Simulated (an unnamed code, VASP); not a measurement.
# CsAgCl3 at 3 levels of theory: results, times and hardware

The system is a crystal of composition CsAgCl3. A run at the HSE06 level (10 atoms, 2×2×2 k mesh) needed 9.7 min in VASP, with 1 MPI rank on an Intel Xeon Platinum 8559C (Emerald Rapids).

Cell: 10 atoms, space group I4/mmm, edges of 7.248, 7.248 and 7.468 Å, angles of 61°, 61° and 90°, 28.54 Å³ per atom. Single points with forces and stress, run with VASP 6.6.1. Settings: no spin polarisation.

| Method | Basis | k mesh | Gap (eV) | Pressure (GPa) | Largest force (eV/Å) | Wall time | Hardware | Notes |
| --- | --- | --- | --- | --- | --- | --- | --- | --- |
| PBE | PAW (Ag, Cl, Cs_sv), 520 eV | 6×6×6 | 0.60 | 5.0 | 1.889 | 6.8 min | 1 MPI rank, AMD EPYC 9R45 (Zen 5) |  |
| HSE06 | PAW (Ag, Cl, Cs_sv), 400 eV | 2×2×2 | 1.17 | 4.2 | 1.287 | 9.7 min | 1 MPI rank, Intel Xeon Platinum 8559C (Emerald Rapids) | PRECFOCK = Fast |

No ratio is drawn from the two times, since the runs differ in hardware and settings. The forces show that the atoms are well away from equilibrium. The time of HSE06 includes a first step with PBE, which took 33 s.

Another cell: 10 atoms, space group I4/mmm, edges of 7.312, 7.312 and 7.534 Å, angles of 61°, 61° and 90°, 29.30 Å³ per atom. Single point with forces, stress, bands on a path, DOS, Bader charges, populations and fields on a grid, computed with the unnamed code. Settings: plane waves to 500 eV with PAW; a 5×5×5 k mesh; no spin polarisation; started from an earlier run. r²SCAN result: gap 0.68 eV, pressure 2.8 GPa, largest force 1.606 eV/Å.

The forces show that the atoms are well away from equilibrium.

Each step of the HSE06 run was launched with `mpirun -np 1 vasp_std > vasp.out`.

Times are wall-clock times, each measured once on a host shared with other jobs, which makes it rough. Gaps are read on the k mesh, which can miss the band edges. Results belong to these settings; their convergence is not shown here.
